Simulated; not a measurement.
What PBE and HSE06 cost for TiSn32O64

The system is a supercell of composition TiSn32O64. A run at the HSE06 level (97 atoms, 1×1×1 k mesh) took 25 s, on one NVIDIA H100 GPU and 4 threads of an AMD EPYC 7R13 (Zen 3), building on an earlier run. Every run below took under a minute.

Cell: 97 atoms, edges of 11.626, 11.626 and 13.654 Å, angles of 54°, 54° and 71.9°, 12.45 Å³ per atom. Single points with forces, computed with an electronic-structure code. Settings: a 1×1×1 k mesh; no spin polarisation. Each run used one NVIDIA H100 GPU and 4 threads of an AMD EPYC 7R13 (Zen 3).

Method  Basis                         Gap (eV)  Largest force (eV/Å)  Wall time  Notes
PBE     PAW (an earlier set), 420 eV  1.34      0.023                 6.7 s      started from an earlier run
r²SCAN  PAW (an earlier set), 500 eV  1.59      0.326                 8.0 s
HSE06   PAW (an earlier set), 420 eV  2.41      0.406                 25 s       started from an earlier run; also populations and analysis of states

No ratio to PBE is drawn for r²SCAN or HSE06, since the runs differ in settings. The gap is 1.07 eV wider with HSE06 than with PBE. At one k point in this cell, the results of HSE06 may be off.

Each time is the wall time of a single run on a host shared with other jobs, which makes it rough. Other jobs may have used the GPU too. The program was a development build of December 2026, and later builds may differ in speed. Gaps lie between the cell's highest filled and lowest empty level on the k mesh. Results belong to these settings; their convergence is not shown here.
